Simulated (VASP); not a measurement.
# What PBE and HSE06 cost for Ca3SbCl3

The system is a crystal of composition Ca3SbCl3. A run at the HSE06 level (7 atoms, 2×2×2 k mesh) needed 5.2 min in VASP, with 1 MPI rank on an Intel Xeon Platinum 8488C (Sapphire Rapids). Every run below took under ten minutes.

Cell: 7 atoms, space group Pm-3m, edges of 5.841 Å, angles of 90°, 28.46 Å³ per atom. Single points, computed with VASP 6.6.1. Settings: no spin polarisation. Each one ran with 1 MPI rank on an Intel Xeon Platinum 8488C (Sapphire Rapids).

| Method | Basis | k mesh | Gap (eV) | Pressure (GPa) | Wall time | Notes |
| --- | --- | --- | --- | --- | --- | --- |
| PBE | PAW (Ca_sv, Cl, Sb), 500 eV | 5×5×5 | 1.65 | 2.8 | 53 s |  |
| HSE06 | PAW (Ca_sv, Cl, Sb), 400 eV | 2×2×2 | 2.60 | 2.8 | 5.2 min | also fields on a grid |

No cost ratio is given, since the runs differ in settings. The time of HSE06 includes a first step with PBE, which took 17 s.

Each step of the HSE06 run was launched with `mpirun -np 1 vasp_std > vasp.out`.

Times are wall-clock times, each measured once on a host shared with other jobs, which makes it rough. Gaps are read on the k mesh, which can miss the band edges. Results belong to these settings; their convergence is not shown here.
